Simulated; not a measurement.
# What PBE and HSE06 cost for RuGa63O96

The system is a supercell of composition RuGa63O96. A run at the HSE06 level (160 atoms, 1×1×1 k mesh) needed 2.5 min, on one NVIDIA H100 GPU and 4 threads of an AMD EPYC 7R13 (Zen 3), building on an earlier run.

Cell: 160 atoms, edges of 12.456, 12.333 and 11.754 Å, angles of 90°, 103.7° and 90°, 10.96 Å³ per atom. Single points with forces, computed with an electronic-structure code. Settings: a 1×1×1 k mesh; spin-polarised; total moment held. Each one ran with one NVIDIA H100 GPU and 4 threads of an AMD EPYC 7R13 (Zen 3).
- PBE (plane waves to 420 eV with PAW (an earlier set); started from an earlier run): 7.0 s; no gap, largest force 0.027 eV/Å, net moment 3.00 μB
- r²SCAN (plane waves to 500 eV with PAW (an earlier set)): 15 s; no gap, largest force 0.240 eV/Å, net moment 3.00 μB
- HSE06 (plane waves to 420 eV with PAW (an earlier set); started from an earlier run; also populations, field gradients and analysis of states): 2.5 min; no gap, largest force 0.304 eV/Å, net moment 3.00 μB

No ratio to PBE is drawn for r²SCAN or HSE06, since the runs differ in settings. At one k point in this cell, the results of HSE06 may be off.

Times are wall-clock times, each measured once on a host shared with other jobs, which makes it rough. Other jobs may have used the GPU too. The program was a development build of December 2026, and later builds may differ in speed. With spin, its times can include a search for a lower state. The 1×1×1 mesh is coarse, and a denser one would cost more. The results hold for the settings shown, and need not be converged.
